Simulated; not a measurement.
# How long does PBE0 take for C2H7NZn?

C2H7NZn has 11 atoms, and is taken here as neutral and with spin multiplicity 3, which need not be its ground state. A run at the PBE0/def2-TZVPD level (225 basis functions) needed 32 s, on 2 threads of an Arm Neoverse V1. Every run below took under a minute.

Neighbour distances include: Zn–N 1.82 Å, Zn–C 1.95 Å, C–C 1.53 Å, N–H 1.02 Å. Single point, computed with an electronic-structure code. Settings: def2-TZVPD (225 functions); unrestricted. PBE0 took 32 s on 2 threads of an Arm Neoverse V1. Result: energy −1914.04304 hartree.

Another geometry was used too. Neighbour distances include: Zn–N 1.82 Å, Zn–C 1.93 Å, C–C 1.53 Å, N–H 1.02 Å. Single point, computed with an electronic-structure code. Settings: def2-SVP (108 functions); unrestricted; no search from other starts. r²SCAN-D4 took 5.1 s on 2 threads of an Arm Neoverse V1. Result: energy −1913.94382 hartree.

The PBE0/def2-TZVPD run was launched with `dft run input.yaml --threads 2 --pin off --max-ram 5220MiB --events-out events.jsonl --progress --plain --runs-dir runs`.

Each time is the wall time of a single run on a shared host, where other jobs can slow it. The times of the program are those of a development build of December 2026. Unless noted, its times include a search for a lower state from other starts. The results hold for the settings shown, and need not be converged.
